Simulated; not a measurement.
# How long does r²SCAN take for CH2FGeSi?

CH2FGeSi (SMILES C=[Si]=[Ge+][F]) has 6 atoms, and is taken here with a charge of +1 and with spin multiplicity 1. A run at the r²SCAN-D4/def2-SVP level (88 basis functions) finished in 3.6 s, on 2 threads of an Intel Xeon at 2.5 GHz (Skylake/Cascade Lake). Every run below took under ten seconds.

Neighbour distances: Ge–Si 2.61 Å, Ge–F 1.77 Å, Si–C 1.76 Å, C–H 1.08 Å. Single points, run with an electronic-structure code. Each run used 2 threads of an Intel Xeon at 2.5 GHz (Skylake/Cascade Lake).
- r²SCAN-D4 (def2-SVP, 88 functions; no search from other starts): 3.6 s; energy −2504.74564 hartree
- HF (STO-3G, 39 functions): 1.2 s; energy −2473.65934 hartree

No ratio is drawn from the two times, since the runs differ in settings.

The r²SCAN-D4/def2-SVP run was launched with `dft run input.yaml --threads 2 --pin off --max-ram 4350MiB --events-out events.jsonl --progress --plain --runs-dir runs`.

Each time is the wall time of a single run on a host shared with other jobs, which makes it rough. The times of the program are those of a development build of December 2026. Unless noted, its times include a search for a lower state from other starts. The results hold for the settings shown, and need not be converged.
